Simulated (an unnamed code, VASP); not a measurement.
# What r²SCAN cost for Sr2PdSb2

The system is a crystal of composition Sr2PdSb2. A relaxation of cell and atoms at the r²SCAN+rVV10 level (10 atoms, 4×4×4 k mesh) needed 5.0 min in the unnamed code, on 4 threads of an Arm Neoverse V2.

Starting cell: 10 atoms, space group C2/m, edges of 6.645, 6.824 and 8.113 Å, angles of 111.6°, 114.2° and 90°, 30.70 Å³ per atom. Relaxation of cell and atoms, run with the unnamed code. Further output: fields on a grid. Settings: plane waves to 500 eV with PAW; a 4×4×4 k mesh; no spin polarisation. r²SCAN+rVV10 took 5.0 min on 4 threads of an Arm Neoverse V2. Result: relaxed volume 31.33 Å³/atom, no gap.

The cell is the same as at the start above. Single point with forces and stress, run with VASP 6.6.1. Settings: plane waves to 500 eV with PAW (Pd, Sb, Sr_sv); a 4×4×4 k mesh; no spin polarisation; PBEsol. Result: no gap, pressure 0.1 GPa, largest force 0.014 eV/Å.

The r²SCAN+rVV10 run was launched with `dft run input.yaml --threads 4 --pin off --max-ram 4608MiB --backend cpu --events-out ev --progress --plain --runs-dir out`.

Times are wall-clock times, each measured once on a shared host, where other jobs can slow it. The unnamed code was a development build of December 2026, and later builds may differ in speed. The results hold for the settings shown, and need not be converged.
